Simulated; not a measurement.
# The cost of calculations on GaSiH3Te

GaSiH3Te has 6 atoms, and is taken here as neutral and with spin multiplicity 1. A run at the r²SCAN-D4/def2-SVP level (91 basis functions) finished in 2.4 s, on 2 threads of an Arm Neoverse V2. Every run below took under ten seconds.

Neighbour distances: Ga–Te 2.88 Å, Si–Te 2.73 Å, Ga–Si 2.63 Å, Te–H 1.70 Å. No bond of normal length joins GaSiHTe, H and H, which come within 0.85 Å. Single points, computed with an electronic-structure code. Hardware for each run: 2 threads of an Arm Neoverse V2.

| Method | Basis | Energy (hartree) | Wall time | Notes |
| --- | --- | --- | --- | --- |
| r²SCAN-D4 | def2-SVP (91 functions) | −2483.79208 | 2.4 s | no search from other starts; core potential |
| HF | STO-3G (57 functions) | −8735.18827 | 4.8 s |  |

No cost ratio is given, since the runs differ in settings.

The r²SCAN-D4/def2-SVP run was launched with `dft run input.yaml --threads 2 --pin off --max-ram 4350MiB --events-out events.jsonl --progress --plain --runs-dir runs`.

Times are wall-clock times, each measured once on a host shared with other jobs, which makes it rough. The times of the program are those of a development build of December 2026. Unless noted, its times include a search for a lower state from other starts. The results hold for the settings shown, and need not be converged.
